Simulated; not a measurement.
# The cost of calculations on TaH2F5

TaH2F5 has 8 atoms, and is taken here as neutral and with spin multiplicity 1. A geometry optimisation at the B3LYP/def2-SVP level (112 basis functions) needed 31 s, on 2 threads of an Arm Neoverse V2.

Neighbour distances at the start: Ta–F 1.86 to 1.88 Å, Ta–H 1.79 Å, F–H 0.93 Å. No bond of normal length joins TaHF4 and HF, which come within 1.86 Å. Geometry optimisation, computed with an electronic-structure code. Settings: def2-SVP (112 functions); core potential. B3LYP took 31 s on 2 threads of an Arm Neoverse V2. Result: energy −557.33209 hartree, dipole 2.39 D.

Neighbour distances at the start: Ta–F 1.87 to 1.89 Å, Ta–H 1.79 Å, F–H 0.93 Å. No bond of normal length joins TaHF4 and HF, which come within 1.86 Å. Geometry optimisation, computed with an electronic-structure code. Settings: def2-SVP (112 functions); core potential. PBE-D4 took 29 s on 2 threads of an Arm Neoverse V2. Result: energy −556.88802 hartree, dipole 1.02 D.

The B3LYP run was launched with `dft run input.yaml --threads 2 --pin off --max-ram 3072MiB --backend cpu --events-out ev --progress --plain --runs-dir out`.

Each time is the wall time of a single run on a shared host, where other jobs can slow it. The times of the program are those of a development build of December 2026. Unless noted, its times include a search for a lower state from other starts. The results hold for the settings shown, and need not be converged.
